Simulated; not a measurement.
How long does r²SCAN take for CH6Si2Te?

CH6Si2Te (SMILES [SiH3]C[SiH]=[Te]) has 10 atoms, and is taken here as neutral and with spin multiplicity 1. A run at the r²SCAN-D4/def2-SVP level (106 basis functions) finished in 1.8 s, on 2 threads of an Intel Xeon at 2.7 GHz.

Neighbour distances: Si–Te 2.33 Å, Si–C 1.89 to 1.90 Å, Si–H 1.46 to 1.47 Å, C–H 1.09 Å. Single points, run with an electronic-structure code. Each one ran with 2 threads of an Intel Xeon at 2.7 GHz.

Method     Basis                     Energy (hartree)  Wall time  Notes
r²SCAN-D4  def2-SVP (106 functions)  −888.54233        1.8 s      no search from other starts; core potential
HF         STO-3G (56 functions)     −7159.24967       0.71 s

No ratio is drawn from the two times, since the runs differ in settings.

The r²SCAN-D4/def2-SVP run was launched with:
    dft run input.yaml --threads 2 --pin off --max-ram 4350MiB --events-out events.jsonl --progress --plain --runs-dir runs

Each time is the wall time of a single run on a shared host, where other jobs can slow it. The times of the program are those of a development build of December 2026. Unless noted, its times include a search for a lower state from other starts. The results hold for the settings shown, and need not be converged.
